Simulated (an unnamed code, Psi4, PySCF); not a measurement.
The cost of calculations on MgHSF

MgHSF (SMILES [F][Mg][SH]) has 4 atoms, and is taken here as neutral and with spin multiplicity 1. A run at the CCSD(T)/def2-QZVPP level (220 basis functions) finished in 19 s in the unnamed code, on 4 threads of an Arm Neoverse V2.

Neighbour distances: Mg–S 2.28 Å, Mg–F 1.75 Å, S–H 1.35 Å. Single points, computed with the unnamed code. Hardware for each run: 4 threads of an Arm Neoverse V2.

Method     Basis                       Energy (hartree)  Correlation energy (hartree)  HOMO–LUMO gap (eV)  Dipole (D)  Wall time  Notes
BLYP-D4    def2-TZVPP (119 functions)  −698.88790        –                             3.74                –           0.45 s
revPBE-D4  def2-TZVPP (119 functions)  −698.73665        –                             3.99                –           0.45 s
B97M-V     def2-TZVPP (119 functions)  −698.70034        –                             4.27                –           1.8 s
r²SCAN-D4  def2-TZVPP (119 functions)  −698.79042        –                             4.63                0.89        1.2 s      also forces
HSE06-D4   def2-TZVPP (119 functions)  −698.52667        –                             5.07                –           0.76 s
LC-ωPBE    def2-TZVPP (119 functions)  −698.64198        –                             10.38               –           0.86 s
PBE0-D4    def2-TZVPP (119 functions)  −698.54371        –                             5.82                –           0.55 s
B2PLYP     def2-TZVPP (119 functions)  −698.64263        –                             –                   –           0.90 s     7 frozen orbitals
RPA@PBE    def2-TZVPP (119 functions)  −698.27670        −0.97653                      –                   –           1.4 s      7 frozen orbitals
CCSD(T)    def2-TZVPP (119 functions)  −698.00352        −0.67099                      –                   –           1.9 s      7 frozen orbitals
CCSD(T)    def2-QZVPP (220 functions)  −698.11470        −0.75563                      –                   –           19 s       7 frozen orbitals
CCSDT      6-31G (37 functions)        −698.71715        −0.21037                      –                   –           2.5 s      7 frozen orbitals; scalar-relativistic

At the same numerical settings on the same kind of machine, RPA@PBE/def2-TZVPP took about 0.79 times as long as B97M-V/def2-TZVPP, and CCSD(T)/def2-TZVPP about 1.1 times. A ratio under one can come from fewer iterations or a quieter host. No ratio to B97M-V/def2-TZVPP is drawn for the other higher levels, because of different settings or a very short run.

Another geometry was used too. Neighbour distances: Mg–S 2.32 Å, Mg–F 1.80 Å, S–H 1.36 Å. Single points, computed with PySCF 2.14.0. Each one ran with 1 thread of an Arm Neoverse V2.

Method          Basis                    Energy (hartree)  HOMO–LUMO gap (eV)  Dipole (D)  Notes
B97-3           pcseg-1 (47 functions)   −698.66313        5.87                1.23
G₀W₀@SOGGA11-X  6-311+G* (85 functions)  –                 9.18                –           density fitting

The GW gap is that between quasiparticle levels.

Neighbour distances: Mg–S 2.28 Å, Mg–F 1.75 Å, S–H 1.35 Å. Single points, run with Psi4 1.11. Settings: density fitting.

Method     Basis                       Energy (hartree)  Correlation energy (hartree)  HOMO–LUMO gap (eV)  Dipole (D)  Hardware                          Notes
PBE-D4     def2-TZVPP (119 functions)  −698.49415        –                             3.92                0.97        2 threads, AMD EPYC (Zen 3)
r²SCAN-D4  def2-TZVPP (119 functions)  −698.79051        –                             4.63                0.90        2 threads, AMD EPYC (Zen 3)
ωB97M-V    def2-TZVPP (119 functions)  −698.82646        –                             9.36                0.89        2 threads, AMD EPYC (Zen 3)
MP2        def2-QZVPP (220 functions)  −698.07131        −0.71232                      –                   –           2 threads, AMD EPYC (Zen 3)       7 frozen orbitals; density fitting for correlation
CCSD(T)    def2-TZVPP (119 functions)  −698.00409        −0.67162                      –                   –           2 threads, AMD EPYC 7R43 (Zen 3)  7 frozen orbitals; density fitting for correlation

No ratio to PBE-D4/def2-TZVPP is drawn for the higher levels, since the runs differ in hardware or settings.

The CCSD(T)/def2-QZVPP run was launched with:
    dft run in.yaml --threads 4 --pin off --events-out ev --progress --plain --max-ram 10444MiB

Times are wall-clock times, each measured once on a host shared with other jobs, which makes it rough. The unnamed code was a development build of December 2026, and later builds may differ in speed. Unless noted, its times include a search for a lower state from other starts. The results hold for the settings shown, and need not be converged.
